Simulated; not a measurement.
# The cost of calculations on AlPNH4F

AlPNH4F (SMILES [NH2][Al]([F])[PH2]) has 8 atoms, and is taken here as neutral and with spin multiplicity 1. A run at the CCSD(T)/def2-TZVPP level (202 basis functions) needed 40 s, on 2 threads of an Intel Xeon Platinum 8488C (Sapphire Rapids). Every run below took under a minute.

Neighbour distances include: Al–P 2.31 Å, Al–F 1.65 Å, Al–N 1.76 Å, P–H 1.42 Å. Single points, computed with an electronic-structure code. Each run used 2 threads of an Intel Xeon Platinum 8488C (Sapphire Rapids).

| Method | Basis | Energy (hartree) | Correlation energy (hartree) | HOMO–LUMO gap (eV) | Dipole (D) | Wall time | Notes |
| --- | --- | --- | --- | --- | --- | --- | --- |
| LDA | def2-TZVPP (202 functions) | −737.58580 | – | 5.11 | – | 1.1 s |  |
| BLYP-D4 | def2-TZVPP (202 functions) | −740.99236 | – | 5.07 | – | 1.7 s |  |
| B97M-V | def2-TZVPP (202 functions) | −740.81550 | – | 5.67 | – | 5.5 s |  |
| r²SCAN-D4 | def2-TZVPP (202 functions) | −740.88394 | – | 5.87 | 2.28 | 3.1 s | also forces |
| HSE06-D4 | def2-TZVPP (202 functions) | −740.58503 | – | 6.45 | – | 2.5 s |  |
| PBE0-D4 | def2-TZVPP (202 functions) | −740.60543 | – | 7.22 | – | 2.1 s |  |
| r²SCAN0-D4 | def2-TZVPP (202 functions) | −740.85379 | – | 7.63 | – | 3.3 s |  |
| PBE-QIDH | def2-TZVPP (202 functions) | −740.40988 | – | – | – | 4.0 s | 12 frozen orbitals |
| MP2 | def2-QZVPP (374 functions) | −739.88279 | −0.75784 | – | – | 13 s | 12 frozen orbitals |
| RPA@PBE | def2-TZVPP (202 functions) | −740.18528 | −1.13542 | – | – | 4.7 s | 12 frozen orbitals |
| CCSD(T) | def2-TZVPP (202 functions) | −739.85755 | −0.75771 | – | – | 40 s | 12 frozen orbitals |

On like hardware and at like settings, PBE-QIDH/def2-TZVPP took about 3.8 times as long as LDA/def2-TZVPP, RPA@PBE/def2-TZVPP about 4.5 times and CCSD(T)/def2-TZVPP about 38 times. No ratio to LDA/def2-TZVPP is drawn for r²SCAN-D4/def2-TZVPP or MP2/def2-QZVPP, since the runs differ in settings.

The CCSD(T)/def2-TZVPP run was launched with `dft run in.yaml --threads 2 --pin off --events-out ev --progress --plain --max-ram 4352MiB`.

Each time is the wall time of a single run on a host shared with other jobs, which makes it rough. The program was a development build of December 2026, and later builds may differ in speed. Unless noted, its times include a search for a lower state from other starts. Results belong to these settings; their convergence is not shown here.
